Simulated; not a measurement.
# The cost of calculations on Cu3Sn3

Cu3Sn3 has 6 atoms, and is taken here with a charge of −1 and with spin multiplicity 1. A run at the PBE-QIDH/def2-TZVPD level (312 basis functions) took 27 s, on 4 threads of an Intel Xeon at 2.6 GHz, building on an earlier run. Every run below took under a minute.

Neighbour distances: Sn–Sn 2.99 Å, Cu–Sn 2.60 to 2.84 Å, Cu–Cu 2.48 Å. Single points, run with an electronic-structure code. Settings: def2-TZVPD (312 functions); no search from other starts; core potential. Each run used 4 threads of an Intel Xeon at 2.6 GHz.

| Method | Energy (hartree) | HOMO–LUMO gap (eV) | Wall time | Notes |
| --- | --- | --- | --- | --- |
| PBE-D4 | −5564.05244 | 0.24 | 7.0 s | started from an earlier run |
| PBE0-D4 | −5564.02841 | 1.44 | 18 s |  |
| PBE-QIDH | −5562.57043 | – | 27 s | 39 frozen orbitals; started from an earlier run |

No ratio to PBE-D4 is drawn for PBE0-D4 or PBE-QIDH, because of different settings or a start from an earlier run. The highest filled level lies above zero in at least one run, where the extra charge is then held only by the finite basis.

The PBE-QIDH run was launched with `dft run in.yaml --threads 4 --pin off --events-out ev --progress --plain --max-ram 4787MiB`.

Times are wall-clock times, each measured once on a host shared with other jobs, which makes it rough. The times of the program are those of a development build of December 2026. The results hold for the settings shown, and need not be converged.
